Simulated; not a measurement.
# C3H9BSi: results and run times by method

C3H9BSi (SMILES C=C[SiH2]BC) has 14 atoms, and is taken here as neutral and with spin multiplicity 1. A run at the CCSD(T)/def2-TZVPP level (292 basis functions) needed 4.3 min, on 4 threads of an Arm Neoverse V2. Every run below took under five minutes.

Neighbour distances include: Si–C 1.87 Å, B–Si 2.02 Å, C–C 1.33 Å, B–C 1.55 Å. Single points, run with an electronic-structure code. Hardware for each run: 4 threads of an Arm Neoverse V2.

| Method | Basis | Energy (hartree) | Correlation energy (hartree) | HOMO–LUMO gap (eV) | Dipole (D) | Wall time | Notes |
| --- | --- | --- | --- | --- | --- | --- | --- |
| LDA | def2-TZVPP (292 functions) | −431.48312 | – | 3.40 | – | 1.6 s |  |
| BLYP-D4 | def2-TZVPP (292 functions) | −434.02312 | – | 3.60 | – | 2.7 s |  |
| B97M-V | def2-TZVPP (292 functions) | −434.03271 | – | 4.05 | – | 12 s |  |
| r²SCAN-D4 | def2-TZVPP (292 functions) | −433.96805 | – | 4.09 | 1.32 | 6.5 s | also forces |
| BHLYP-D4 | def2-TZVPP (292 functions) | −434.01450 | – | 7.76 | – | 3.9 s |  |
| HSE06-D4 | def2-TZVPP (292 functions) | −433.76845 | – | 4.88 | – | 4.2 s |  |
| PBE0-D4 | def2-TZVPP (292 functions) | −433.78545 | – | 5.66 | – | 3.9 s |  |
| B2PLYP | def2-TZVPP (292 functions) | −433.82371 | – | – | – | 8.0 s | 9 frozen orbitals |
| MP2 | def2-QZVPP (568 functions) | −433.26923 | −0.77081 | – | – | 37 s | 9 frozen orbitals |
| RPA@PBE | def2-TZVPP (292 functions) | −433.71799 | −1.28948 | – | – | 8.5 s | 9 frozen orbitals |
| CCSD(T) | def2-TZVPP (292 functions) | −433.30411 | −0.82122 | – | – | 4.3 min | 9 frozen orbitals |

At the same numerical settings on the same kind of machine, B2PLYP/def2-TZVPP took about 5.2 times as long as LDA/def2-TZVPP, RPA@PBE/def2-TZVPP about 5.5 times and CCSD(T)/def2-TZVPP about 160 times. No ratio to LDA/def2-TZVPP is drawn for r²SCAN-D4/def2-TZVPP or MP2/def2-QZVPP, since the runs differ in settings.

The CCSD(T)/def2-TZVPP run was launched with `dft run in.yaml --threads 4 --pin off --events-out ev --progress --plain --max-ram 10444MiB`.

Each time is the wall time of a single run on a shared host, where other jobs can slow it. The times of the program are those of a development build of December 2026. Unless noted, its times include a search for a lower state from other starts. Results belong to these settings; their convergence is not shown here.
